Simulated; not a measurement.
# How long does CCSD(T) take for InH2O?

InH2O has 4 atoms, and is taken here with a charge of −1 and with spin multiplicity 1. A run at the CCSD(T)/def2-TZVPPD level (130 basis functions) finished in 21 s, on 2 threads of an AMD EPYC 7R43 (Zen 3).

Neighbour distances: In–O 2.12 Å, In–H 1.93 Å, O–H 0.96 Å. Single points, run with an electronic-structure code. Settings: def2-TZVPPD (130 functions); core potential. Hardware for each run: 2 threads of an AMD EPYC 7R43 (Zen 3).

| Method | Energy (hartree) | Correlation energy (hartree) | HOMO–LUMO gap (eV) | Wall time | Notes |
| --- | --- | --- | --- | --- | --- |
| PBE-D4 | −266.56317 | – | – | 1.8 s |  |
| r²SCAN-D4 | −266.67007 | – | – | 4.0 s |  |
| B3LYP-D4 | −266.71864 | – | – | 2.4 s |  |
| PBE0-D4 | −266.55380 | – | 3.43 | 2.9 s |  |
| ωB97M-V | −266.55631 | – | – | 7.0 s |  |
| CCSD(T) | −265.86158 | −0.57669 | – | 21 s | 5 frozen orbitals |

At the same numerical settings on the same kind of machine, r²SCAN-D4 took about 2.3 times as long as PBE-D4, ωB97M-V about 4.0 times and CCSD(T) about 12 times.

The CCSD(T) run was launched with `dft run in.yaml --threads 2 --pin off --events-out ev --progress --plain --max-ram 4352MiB`.

Times are wall-clock times, each measured once on a shared host, where other jobs can slow it. The times of the program are those of a development build of December 2026. Unless noted, its times include a search for a lower state from other starts. Results belong to these settings; their convergence is not shown here.
